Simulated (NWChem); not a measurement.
# What HF and B3LYP cost for CH2BCl2N

CH2BCl2N (SMILES C#[N+][BH-](Cl)Cl) has 7 atoms, and is taken here as neutral and with spin multiplicity 1. A run at the B3LYP/6-31G* level (87 basis functions) took 30 s in NWChem, on 1 thread of an AMD EPYC 9R45 (Zen 5). Every run below took under a minute.

Neighbour distances include: B–Cl 1.84 Å, C–N 1.14 Å, B–N 1.49 Å, C–H 1.06 Å. Single points with forces, run with NWChem 7.3.0. Each one ran with 1 thread of an AMD EPYC 9R45 (Zen 5).
- HF (3-21G, 57 functions): 3.6 s; energy −1032.14036 hartree, dipole 8.98 D
- B3LYP (6-31G*, 87 functions; Cartesian functions): 30 s; energy −1039.34438 hartree, HOMO–LUMO gap 5.35 eV, dipole 7.26 D

No cost ratio is given, since the runs differ in settings.

The B3LYP/6-31G* run was launched with `nwchem a.nw > a.out`.

Each time is the wall time of a single run on a host shared with other jobs, which makes it rough. Results belong to these settings; their convergence is not shown here.
